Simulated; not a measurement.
# What PBE and HSE06 cost for B16As15H

The system is a supercell of composition B16As15H with a charge of +1 per cell. A run at the HSE06 level (32 atoms, 1×1×1 shifted k mesh) needed 48 s, on 8 threads of an AMD EPYC 9R45 (Zen 5), building on an earlier run.

Cell: 32 atoms, edges of 8.330 Å, angles of 109.5°, 13.90 Å³ per atom. Single points with forces, computed with an electronic-structure code. Settings: a 1×1×1 shifted k mesh; spin-polarised; total moment held. Each one ran with 8 threads of an AMD EPYC 9R45 (Zen 5).

| Method | Basis | Gap (eV) | Largest force (eV/Å) | Net moment (μB) | Wall time | Notes |
| --- | --- | --- | --- | --- | --- | --- |
| PBE | PAW (an earlier set), 550 eV | 0.44 | 0.004 | 1.00 | 7.0 s |  |
| r²SCAN | PAW (an earlier set), 500 eV | 0.78 | 0.163 | 1.00 | 9.6 s |  |
| HSE06 | PAW (an earlier set), 420 eV | – | 0.160 | – | 48 s | started from an earlier run; also populations, field gradients and analysis of states |

No ratio to PBE is drawn for r²SCAN or HSE06, since the runs differ in settings. At one k point in this cell, the results of HSE06 may be off.

The HSE06 run was launched with `dft run input.yaml --threads 8 --pin off --max-ram 18841MiB --backend cpu --events-out ev --progress --plain --runs-dir out`.

Each time is the wall time of a single run on a host shared with other jobs, which makes it rough. The program was a development build of December 2026, and later builds may differ in speed. With spin, its times can include a search for a lower state. Gaps lie between the cell's highest filled and lowest empty level on the k mesh. The 1×1×1 mesh is coarse, and a denser one would cost more. The results hold for the settings shown, and need not be converged.
